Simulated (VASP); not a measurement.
# Timings for NaZrAu: revPBE and r²SCAN

The system is a crystal of composition NaZrAu. A run at the r²SCAN level (6 atoms, 5×5×3 k mesh) needed 3.5 min in VASP, with 1 MPI rank on an Intel Xeon. Every run below took under five minutes.

Cell: 6 atoms, space group P6_3/mmc, edges of 4.219, 4.219 and 7.837 Å, angles of 90°, 90° and 120°, 20.14 Å³ per atom. Single points with forces and stress, run with VASP 6.6.1. Settings: a 5×5×3 k mesh; no spin polarisation. Hardware for each run: 1 MPI rank on an Intel Xeon.

| Method | Basis | Gap (eV) | Pressure (GPa) | Largest force (eV/Å) | Wall time | Notes |
| --- | --- | --- | --- | --- | --- | --- |
| revPBE+U | PAW (Au, Na_pv, Zr_sv), 500 eV | none | 30.4 | 0.006 | 60 s | U = 3 eV on Zr |
| r²SCAN | PAW (Au, Na_pv, Zr_sv), 550 eV | none | 23.5 | 0.005 | 3.5 min | also fields on a grid |

No ratio is drawn from the two times, since the runs differ in settings. The time of r²SCAN includes a first step with PBE, which took 60 s.

Each step of the r²SCAN run was launched with `mpirun -np 1 vasp_std > vasp.out`.

Times are wall-clock times, each measured once on a shared host, where other jobs can slow it. The results hold for the settings shown, and need not be converged.
